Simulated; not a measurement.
The cost of calculations on CHGaN

CHGaN has 4 atoms, and is taken here as neutral and with spin multiplicity 2. A run at the CCSD(T)/def2-TZVPP level (124 basis functions) finished in 34 s, on 2 threads of an Arm Neoverse V2.

Neighbour distances: Ga–C 1.96 Å, C–N 1.16 Å, Ga–H 1.58 Å. Single points, computed with an electronic-structure code. Settings: def2-TZVPP (124 functions); unrestricted. Hardware for each run: 2 threads of an Arm Neoverse V2.

Method     Energy (hartree)  Correlation energy (hartree)  Wall time  Notes
PBE-D4     −2017.88410       –                             1.5 s
r²SCAN-D4  −2018.22178       –                             4.1 s
B3LYP-D4   −2018.34300       –                             2.2 s
PBE0-D4    −2017.92049       –                             2.0 s
ωB97M-V    −2018.15602       –                             7.5 s
CCSD(T)    −2016.71101       −0.56195                      34 s       11 frozen orbitals

No ratio to PBE-D4 is drawn for the higher levels, because of different settings or searches for a lower state.

Another geometry was used too. Neighbour distances: Ga–C 1.97 Å, C–N 1.16 Å, Ga–H 1.58 Å. Single points, run with an electronic-structure code. Settings: def2-TZVP (116 functions); unrestricted. Each one ran with 1 thread of an Arm Neoverse V1.

Method  Energy (hartree)  Correlation energy (hartree)  Wall time  Notes
PBE     −2017.88180       –                             3.3 s
HF      −2016.14790       –                             7.2 s
MP2     −2016.67867       −0.53075                      7.5 s      11 frozen orbitals

No ratio to PBE is drawn for MP2, because of searches for a lower state.

The CCSD(T)/def2-TZVPP run was launched with:
    dft run in.yaml --threads 2 --pin off --events-out ev --progress --plain --max-ram 4352MiB

Times are wall-clock times, each measured once on a host shared with other jobs, which makes it rough. The program was a development build of December 2026, and later builds may differ in speed. Unless noted, its times include a search for a lower state from other starts. Results belong to these settings; their convergence is not shown here.
